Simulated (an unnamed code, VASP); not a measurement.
# How long does r²SCAN take for B2Si3?

The system is a crystal of composition B2Si3. A relaxation of cell and atoms at the r²SCAN level (5 atoms, 12×12×8 k mesh) took 95 min in VASP, with 1 MPI rank on an AMD EPYC (Zen 5).

Starting cell: 5 atoms, space group P-3m1, edges of 3.459, 3.459 and 5.585 Å, angles of 90°, 90° and 120°, 11.58 Å³ per atom. Relaxation of cell and atoms, run with VASP 6.6.1. Settings: plane waves to 550 eV with PAW (B, Si); a 12×12×8 k mesh; no spin polarisation. r²SCAN took 95 min with 1 MPI rank on an AMD EPYC (Zen 5). Result: relaxed volume 12.08 Å³/atom, no gap.

The time of r²SCAN includes a first relaxation with PBE, which took 12 min.

Starting cell: 5 atoms, space group P-3m1, edges of 3.475, 3.475 and 5.596 Å, angles of 90°, 90° and 120°, 11.70 Å³ per atom. Relaxation of cell and atoms, computed with the unnamed code. Settings: plane waves to 420 eV with PAW; a 12×12×8 k mesh; no spin polarisation; PBE. Result: relaxed volume 12.17 Å³/atom, no gap.

Each step of the r²SCAN run was launched with `mpirun -np 1 vasp_std > vasp.out`.

Times are wall-clock times, each measured once on a shared host, where other jobs can slow it. Results belong to these settings; their convergence is not shown here.
